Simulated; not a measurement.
# How long does PBE0 take for VH3O4?

VH3O4 has 8 atoms, and is taken here as neutral and with spin multiplicity 3, which need not be its ground state. A run at the PBE0-D4/def2-TZVP level (187 basis functions) needed 7.0 s, on 4 threads of an Arm Neoverse V2. Every run below took under a minute.

Neighbour distances: V–O 1.56 to 2.04 Å, O–O 1.47 Å, V–H 1.61 Å, O–H 0.97 to 0.98 Å. Single points, run with an electronic-structure code. Settings: def2-TZVP (187 functions); unrestricted; no search from other starts. Each one ran with 4 threads of an Arm Neoverse V2.

| Method | Energy (hartree) | Wall time | Notes |
| --- | --- | --- | --- |
| PBE-D4 | −1246.24145 | 4.3 s | started from an earlier run |
| r²SCAN-D4 | −1246.58336 | 11 s | started from an earlier run |
| PBE0-D4 | −1246.19722 | 7.0 s |  |

No ratio to PBE-D4 is drawn for r²SCAN-D4 or PBE0-D4, because of different settings or a start from an earlier run.

The PBE0-D4 run was launched with `dft run in.yaml --threads 4 --pin off --events-out ev --progress --plain --max-ram 3916MiB`.

Each time is the wall time of a single run on a shared host, where other jobs can slow it. The program was a development build of December 2026, and later builds may differ in speed. Results belong to these settings; their convergence is not shown here.
